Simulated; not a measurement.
# ReOF4: results and run times by method

ReOF4 has 6 atoms, and is taken here with a charge of −1 and with spin multiplicity 3, which need not be its ground state. A run at the B3LYP-D4/def2-TZVPD level (243 basis functions) needed 9.5 s, on 4 threads of an Arm Neoverse V2, building on an earlier run.

Neighbour distances: Re–F 1.90 to 1.96 Å, Re–O 1.72 Å. Single points, computed with an electronic-structure code. Settings: def2-TZVPD (243 functions); unrestricted; no search from other starts; core potential; started from an earlier run. Each run used 4 threads of an Arm Neoverse V2.

| Method | Energy (hartree) | Wall time |
| --- | --- | --- |
| BLYP-D4 | −553.36078 | 6.0 s |
| PBE-D4 | −552.98873 | 4.5 s |
| r²SCAN-D4 | −553.23138 | 10 s |
| B3LYP-D4 | −553.40667 | 9.5 s |
| PBE0-D4 | −552.89872 | 9.0 s |
| r²SCANh-D4 | −553.16863 | 13 s |

No ratio to PBE-D4 is drawn for the higher levels, because of a start from an earlier run. The highest filled level lies above zero in at least one run, where the extra charge is then held only by the finite basis.

The B3LYP-D4 run was launched with `dft run in.yaml --threads 4 --pin off --events-out ev --progress --plain --max-ram 3916MiB`.

Times are wall-clock times, each measured once on a shared host, where other jobs can slow it. The program was a development build of December 2026, and later builds may differ in speed. Results belong to these settings; their convergence is not shown here.
